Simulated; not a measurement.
# TaHCl2F4: results and run times by method

TaHCl2F4 has 8 atoms, and is taken here as neutral and with spin multiplicity 1. A geometry optimisation at the B3LYP/def2-SVP level (129 basis functions) took 36 s, on 4 threads of an Arm Neoverse V1. Every run below took under a minute.

Neighbour distances at the start: Ta–Cl 2.33 to 2.43 Å, Ta–F 1.85 to 1.89 Å, F–H 0.93 Å. No bond of normal length joins TaCl2F3 and HF, which come within 2.57 Å. Geometry optimisation, run with an electronic-structure code. Settings: def2-SVP (129 functions); core potential. B3LYP took 36 s on 4 threads of an Arm Neoverse V1. Result: energy −1377.17475 hartree, dipole 2.20 D.

Neighbour distances at the start: Ta–Cl 2.28 to 2.44 Å, Ta–F 1.87 to 1.89 Å, F–H 0.93 Å. No bond of normal length joins TaCl2F3 and HF, which come within 2.57 Å. Geometry optimisation, run with an electronic-structure code. Settings: def2-SVP (129 functions); core potential. PBE-D4 took 26 s on 4 threads of an Arm Neoverse V1. Result: energy −1376.43456 hartree, dipole 1.00 D.

The B3LYP run was launched with `dft run input.yaml --threads 4 --pin off --max-ram 5120MiB --backend cpu --events-out ev --progress --plain --runs-dir out`.

Each time is the wall time of a single run on a host shared with other jobs, which makes it rough. The program was a development build of December 2026, and later builds may differ in speed. Unless noted, its times include a search for a lower state from other starts. Results belong to these settings; their convergence is not shown here.
